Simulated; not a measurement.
# CH3I: results and run times by method

CH3I has 5 atoms, and is taken here with a charge of +1 and with spin multiplicity 2. A run at the CCSD(T)/def2-QZVPP level (229 basis functions) took 30 s, on one NVIDIA H100 GPU and 2 threads of an AMD EPYC 7R13 (Zen 3). Every run below took under a minute.

Neighbour distances: C–I 2.13 Å, C–H 1.09 Å. Single points, computed with an electronic-structure code. Settings: unrestricted; core potential.

| Method | Basis | Energy (hartree) | Correlation energy (hartree) | Wall time | Hardware | Notes |
| --- | --- | --- | --- | --- | --- | --- |
| PBE-D4 | def2-TZVPP (123 functions) | −337.21039 | – | 21 s | 4 threads, Arm Neoverse V1 |  |
| r²SCAN-D4 | def2-TZVPP (123 functions) | −337.36728 | – | 31 s | 4 threads, Arm Neoverse V1 |  |
| B3LYP-D4 | def2-TZVPP (123 functions) | −337.38012 | – | 16 s | 4 threads, Arm Neoverse V1 |  |
| PBE0-D4 | def2-TZVPP (123 functions) | −337.24125 | – | 13 s | 4 threads, Arm Neoverse V1 |  |
| ωB97M-V | def2-TZVPP (123 functions) | −337.23057 | – | 30 s | 4 threads, Arm Neoverse V1 |  |
| B2PLYP | def2-TZVPP (123 functions) | −337.07013 | – | 21 s | 4 threads, Arm Neoverse V1 | 5 frozen orbitals |
| MP2 | def2-QZVPP (229 functions) | −336.79302 | −0.82098 | 53 s | 4 threads, Arm Neoverse V1 | 5 frozen orbitals |
| CCSD(T) | def2-TZVPP (123 functions) | −336.61985 | −0.65166 | 31 s | 4 threads, Arm Neoverse V1 | 5 frozen orbitals |
| CCSD(T) | def2-QZVPP (229 functions) | −336.78406 | −0.81202 | 30 s | 1 × NVIDIA H100 + 2 threads, AMD EPYC 7R13 (Zen 3) | 5 frozen orbitals |

No ratio to PBE-D4/def2-TZVPP is drawn for the higher levels, because of different hardware or settings or searches for a lower state. MP2/def2-QZVPP gives 101 % of the correlation energy of CCSD(T)/def2-QZVPP. A busy host probably lengthened the run of CCSD(T)/def2-QZVPP.

The CCSD(T)/def2-QZVPP run was launched with `dft run in.yaml --threads 2 --pin off --events-out ev --progress --plain --max-ram 32768MiB --backend cuda --devices 0, --max-vram 18GiB`.

Times are wall-clock times, each measured once on a shared host, where other jobs can slow it. Other jobs may have used the GPU too. The program was a development build of December 2026, and later builds may differ in speed. Unless noted, its times include a search for a lower state from other starts. The results hold for the settings shown, and need not be converged.
